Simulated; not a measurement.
# SO2 at 2 levels of theory: results, times and hardware

The system is a crystal of composition SO2. A relaxation of cell and atoms at the r²SCAN+rVV10 level (3 atoms, 10×10×10 k mesh) finished in 83 s, on 2 threads of an Arm Neoverse N1.

Starting cell: 3 atoms, space group R-3m, edges of 5.699 Å, angles of 29.6°, 13.33 Å³ per atom. Relaxation of cell and atoms, computed with an electronic-structure code. Settings: plane waves to 500 eV with PAW; a 10×10×10 k mesh; no spin polarisation. r²SCAN+rVV10 took 83 s on 2 threads of an Arm Neoverse N1. Result: relaxed volume 11.22 Å³/atom, no gap.

Starting cell: 3 atoms, space group R-3m, edges of 5.679 Å, angles of 34.4°, 17.40 Å³ per atom. Relaxation of cell and atoms, run with an electronic-structure code. Settings: plane waves to 420 eV with PAW; an 8×8×8 k mesh; no spin polarisation. PBEsol took 33 s on 2 threads of an Arm Neoverse N1. Result: relaxed volume 13.33 Å³/atom, no gap.

The r²SCAN+rVV10 run was launched with `dft run input.yaml --threads 2 --pin off --max-ram 2211MiB --backend cpu --events-out ev --progress --plain --runs-dir out`.

Each time is the wall time of a single run on a shared host, where other jobs can slow it. The program was a development build of December 2026, and later builds may differ in speed. The results hold for the settings shown, and need not be converged.
